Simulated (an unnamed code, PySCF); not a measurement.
# C5H9FO at 3 levels of theory: results, times and hardware

C5H9FO (SMILES COC(F)=C(C)C) has 16 atoms, and is taken here as neutral and with spin multiplicity 1. A TDDFT calculation at the PBE0/def2-SVPD level (218 basis functions) took 41 s in PySCF, on 1 thread of an Arm Neoverse V1.

Neighbour distances: C–F 1.36 Å, C–O 1.35 to 1.42 Å, C–C 1.33 to 1.50 Å, C–H 1.09 Å. TDDFT calculations with polarisability, run with PySCF 2.14.0 (with in-house routines). Settings: density fitting. Each run used 1 thread of an Arm Neoverse V1.
- OPBE (6-31G, 81 functions; 3 singlets): 9.5 s; lowest singlet excitation 6.91 eV, HOMO–LUMO gap 5.36 eV
- PBE0 (def2-SVPD, 218 functions; 6 singlets and 2 triplets): 41 s; lowest singlet excitation 5.76 eV, HOMO–LUMO gap 6.88 eV

No cost ratio is given, since the runs differ in settings.

Another geometry was used too. Neighbour distances: C–F 1.36 Å, C–O 1.35 to 1.41 Å, C–C 1.33 to 1.50 Å, C–H 1.09 Å. Single point, computed with the unnamed code. Settings: def2-SVP (143 functions); no search from other starts. r²SCAN-D4 result: energy −370.50652 hartree.

The r²SCAN-D4/def2-SVP run was launched with `dft run input.yaml --threads 4 --pin off --max-ram 7830MiB --events-out events.jsonl --progress --plain --runs-dir runs`.

Times are wall-clock times, each measured once on a host shared with other jobs, which makes it rough. The unnamed code was a development build of December 2026. Results belong to these settings; their convergence is not shown here.
